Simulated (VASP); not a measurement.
# The cost of calculations on Rb3Sr

The system is a crystal of composition Rb3Sr. A relaxation of cell and atoms at the r²SCAN level (4 atoms, 4×4×4 k mesh) needed 22 min in VASP, with 1 MPI rank on an AMD EPYC (Zen 5).

Starting cell: 4 atoms, space group Fm-3m, edges of 7.694 Å, angles of 60°, 80.51 Å³ per atom. Relaxations of cell and atoms, run with VASP 6.6.1. Settings: no spin polarisation. Hardware for each run: 1 MPI rank on an AMD EPYC (Zen 5).

| Method | Basis | k mesh | Relaxed volume (Å³/atom) | Gap (eV) | Wall time |
| --- | --- | --- | --- | --- | --- |
| PBE | PAW (Rb_sv, Sr_sv), 500 eV | 8×8×8 | 79.74 | none | 7.1 min |
| r²SCAN | PAW (Rb_sv, Sr_sv), 550 eV | 4×4×4 | 82.85 | none | 22 min |

No ratio is drawn from the two times, since the runs differ in settings. The time of r²SCAN includes a first relaxation with PBE, which took 2.3 min.

Each step of the r²SCAN run was launched with `mpirun -np 1 vasp_std > vasp.out`.

Times are wall-clock times, each measured once on a shared host, where other jobs can slow it. The results hold for the settings shown, and need not be converged.
